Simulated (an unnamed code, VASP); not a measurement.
# The cost of calculations on CaTe

The system is a crystal of composition CaTe.

Cell: 2 atoms, space group Fm-3m, edges of 4.510 Å, angles of 60°, 32.44 Å³ per atom. Single points, computed with the unnamed code. Settings: no spin polarisation.

| Method | Basis | k mesh | Gap (eV) | Pressure (GPa) | Wall time | Hardware | Notes |
| --- | --- | --- | --- | --- | --- | --- | --- |
| PBE | PAW, 420 eV | 8×8×8 | 1.55 | 0.3 | 1.2 s | 2 threads, AMD EPYC 7R13 (Zen 3) | also forces, stress and bands on a path |
| r²SCAN | PAW, 500 eV | 8×8×8 | 1.96 | 0.0 | 2.4 s | 2 threads, AMD EPYC 7R13 (Zen 3) | also forces, stress, bands on a path and fields on a grid |
| HF | PAW, 420 eV | 6×6×6 | 7.80 | 4.9 | 62 s | 1 × NVIDIA H100 + 2 threads, AMD EPYC 7R13 (Zen 3) | also forces, stress and bands on a path |
| HSE06 | PAW, 420 eV | 6×6×6 | 2.33 | 0.0 | 78 s | 1 × NVIDIA H100 + 2 threads, AMD EPYC 7R13 (Zen 3) | also forces, stress, bands on a path and fields on a grid |
| PBE0 | PAW, 420 eV | 6×6×6 | 2.98 | 0.0 | 70 s | 1 × NVIDIA H100 + 2 threads, AMD EPYC 7R13 (Zen 3) | also forces, stress and bands on a path |
| G₀W₀@LDA | PAW, 420 eV | 4×4×4 | 2.83 | – | 26 s | 1 × NVIDIA H100 + 2 threads, AMD EPYC 7R13 (Zen 3) | 244 empty bands; screening to 140 eV; contour deformation |
| G₀W₀@PBE | PAW, 420 eV | 4×4×4 | 2.97 | – | 24 s | 1 × NVIDIA H100 + 2 threads, AMD EPYC 7R13 (Zen 3) | 480 empty bands; screening to 220 eV; contour deformation |
| G₀W₀@r²SCAN | PAW, 500 eV | 4×4×4 | 3.15 | – | 19 s | 1 × NVIDIA H100 + 2 threads, AMD EPYC 7R13 (Zen 3) | 244 empty bands; screening to 140 eV; contour deformation |

No ratio to PBE is drawn for the higher levels, since the runs differ in hardware or settings. The 2.83 eV of G₀W₀@LDA is a quasiparticle gap; its starting point has 1.43 eV. A busy host probably lengthened the runs of G₀W₀@LDA and G₀W₀@r²SCAN.

Another cell: 2 atoms, space group Fm-3m, edges of 4.487 Å, angles of 60°, 31.93 Å³ per atom. Single points, run with VASP 6.6.1. Settings: no spin polarisation. Hardware for each run: 1 MPI rank on an Intel Xeon 6975P-C (Granite Rapids).

| Method | Basis | k mesh | Gap (eV) | Lowest direct exciton (eV) | Pressure (GPa) | Notes |
| --- | --- | --- | --- | --- | --- | --- |
| PBE | PAW (Ca_sv_GW, Te_GW), 450 eV | 5×5×5 | 1.59 | – | 0.7 |  |
| G₀W₀@r²SCAN | PAW (Ca_sv_GW, Te_GW), 450 eV | 5×5×5 | 3.32 | – | – | 615 bands; screening to 200 eV; PRECFOCK = Fast |
| QSGW@LDA | PAW (Ca_sv_GW, Te_GW), 500 eV | 4×4×4 | 3.16 | – | – | 222 bands; screening to 100 eV; 4 iterations; PRECFOCK = Fast |
| evGW₀@PBE | PAW (Ca_sv_GW, Te_GW), 500 eV | 5×5×5 | 3.43 | – | – | 615 bands; screening to 200 eV; 4 iterations; PRECFOCK = Fast |
| G₀W₀+BSE@LDA | PAW (Ca_sv_GW, Te_GW), 450 eV | 5×5×5 | 3.01 | 3.76 | – | 402 bands; screening to 150 eV; BSE over 4 filled and 4 empty bands; PRECFOCK = Fast in GW |

The 3.32 eV of G₀W₀@r²SCAN is a quasiparticle gap; its starting point has 2.01 eV. The exciton of G₀W₀+BSE@LDA is to be compared with that run's direct quasiparticle gap of 4.12 eV.

Another cell: 2 atoms, space group Fm-3m, edges of 4.546 Å, angles of 60°, 33.21 Å³ per atom. Single point, computed with VASP 6.6.1. Settings: plane waves to 350 eV with PAW (Ca_sv_GW, Te_GW); a 4×4×4 k mesh; no spin polarisation; RPA@PBE (response to 200 eV, extrapolated; PRECFOCK = Fast). Result: correlation energy −10.775 eV/atom.

Starting cell: 2 atoms, space group Fm-3m, edges of 4.510 Å, angles of 60°, 32.44 Å³ per atom. Relaxation of cell and atoms, computed with the unnamed code. Settings: plane waves to 420 eV with PAW; a 4×4×4 k mesh; no spin polarisation. HSE06 took 81 s on one NVIDIA H100 GPU and 2 threads of an AMD EPYC 7R13 (Zen 3). Result: relaxed volume 32.56 Å³/atom, gap 2.34 eV.

Each step of the G₀W₀+BSE@LDA run was launched with `mpirun -np 1 vasp_std > vasp.out`.

Each time is the wall time of a single run on a host shared with other jobs, which makes it rough. Other jobs may have used the GPU too. The unnamed code was a development build of December 2026, and later builds may differ in speed. Gaps are read on the k mesh, which can miss the band edges. Results belong to these settings; their convergence is not shown here.
